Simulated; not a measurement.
# LiAlBNH4 at 6 levels of theory: results, times and hardware

LiAlBNH4 has 8 atoms, and is taken here as neutral and with spin multiplicity 1. A run at the CCSD(T)/def2-TZVPP level (179 basis functions) needed 27 s, on 2 threads of an Arm Neoverse V2. Every run below took under a minute.

Neighbour distances include: Al–N 1.77 Å, Al–B 1.97 Å, Li–Al 2.86 Å, Li–B 2.15 Å. Single points, computed with an electronic-structure code. Settings: def2-TZVPP (179 functions). Hardware for each run: 2 threads of an Arm Neoverse V2.

| Method | Energy (hartree) | Correlation energy (hartree) | HOMO–LUMO gap (eV) | Wall time | Notes |
| --- | --- | --- | --- | --- | --- |
| PBE-D4 | −331.71678 | – | – | 1.7 s |  |
| r²SCAN-D4 | −331.90221 | – | – | 3.5 s |  |
| B3LYP-D4 | −332.02869 | – | – | 2.4 s |  |
| PBE0-D4 | −331.75012 | – | 3.07 | 2.1 s |  |
| ωB97M-V | −331.91304 | – | – | 8.0 s |  |
| CCSD(T) | −331.35118 | −0.51396 | – | 27 s | 7 frozen orbitals |

With matching settings and hardware, r²SCAN-D4 took about 2.1 times as long as PBE-D4, ωB97M-V about 4.7 times and CCSD(T) about 16 times.

The CCSD(T) run was launched with `dft run in.yaml --threads 2 --pin off --events-out ev --progress --plain --max-ram 4352MiB`.

Each time is the wall time of a single run on a host shared with other jobs, which makes it rough. The times of the program are those of a development build of December 2026. Unless noted, its times include a search for a lower state from other starts. The results hold for the settings shown, and need not be converged.
